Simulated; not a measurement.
# ZnF2: results and run times by method

The system is a crystal of composition ZnF2. A relaxation of cell and atoms at the r²SCAN+rVV10 level (6 atoms, 8×8×8 k mesh) needed 63 s, on 2 threads of an Arm Neoverse V1. Every run below took under five minutes.

Starting cell: 6 atoms, space group I4_1/amd, edges of 5.661 Å, angles of 139°, 139° and 59.4°, 12.91 Å³ per atom. Relaxation of cell and atoms, run with an electronic-structure code. Settings: plane waves to 500 eV with PAW; an 8×8×8 k mesh; no spin polarisation. r²SCAN+rVV10 took 63 s on 2 threads of an Arm Neoverse V1. Result: relaxed volume 12.59 Å³/atom, gap 4.35 eV.

Another cell: 6 atoms, space group I4_1/amd, edges of 5.784 Å, angles of 139.3°, 139.3° and 58.9°, 13.58 Å³ per atom. Single point with forces, stress, bands on a path, DOS, Bader charges and populations, computed with an electronic-structure code. Settings: plane waves to 420 eV with PAW; an 8×8×8 k mesh; no spin polarisation. PBE took 69 s on 1 thread of an Arm Neoverse V2. Result: gap 3.66 eV, pressure 0.0 GPa.

The r²SCAN+rVV10 run was launched with `dft run input.yaml --threads 2 --pin off --max-ram 2211MiB --backend cpu --events-out ev --progress --plain --runs-dir out`.

Each time is the wall time of a single run on a host shared with other jobs, which makes it rough. The program was a development build of December 2026, and later builds may differ in speed. Gaps are read on the k mesh, which can miss the band edges. The results hold for the settings shown, and need not be converged.
